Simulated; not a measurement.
CH2BGe: results and run times by method

CH2BGe has 5 atoms, and is taken here as neutral and with spin multiplicity 2. A run at the CCSD(T)/def2-TZVPP level (138 basis functions) needed 45 s, on 2 threads of an Intel Xeon Platinum 8581C (Emerald Rapids).

Neighbour distances: Ge–C 1.78 Å, B–C 1.37 Å, Ge–H 1.58 Å, B–H 1.17 Å. Single points, run with an electronic-structure code. Settings: def2-TZVPP (138 functions); unrestricted. Each run used 2 threads of an Intel Xeon Platinum 8581C (Emerald Rapids).

Method     Energy (hartree)  Correlation energy (hartree)  Wall time  Notes
PBE-D4     −2140.64358       –                             2.4 s
r²SCAN-D4  −2140.99604       –                             3.1 s
B3LYP-D4   −2141.10821       –                             2.5 s
PBE0-D4    −2140.69620       –                             3.0 s
ωB97M-V    −2140.89451       –                             9.0 s
CCSD(T)    −2139.48103       −0.50916                      45 s       11 frozen orbitals

No ratio to PBE-D4 is drawn for the higher levels, because of different settings or searches for a lower state. The T1 diagnostic reaches 0.053, so coupled cluster is less dependable here than usual.

The CCSD(T) run was launched with:
    dft run in.yaml --threads 2 --pin off --events-out ev --progress --plain --max-ram 4352MiB

Times are wall-clock times, each measured once on a host shared with other jobs, which makes it rough. The program was a development build of December 2026, and later builds may differ in speed. Unless noted, its times include a search for a lower state from other starts. Results belong to these settings; their convergence is not shown here.
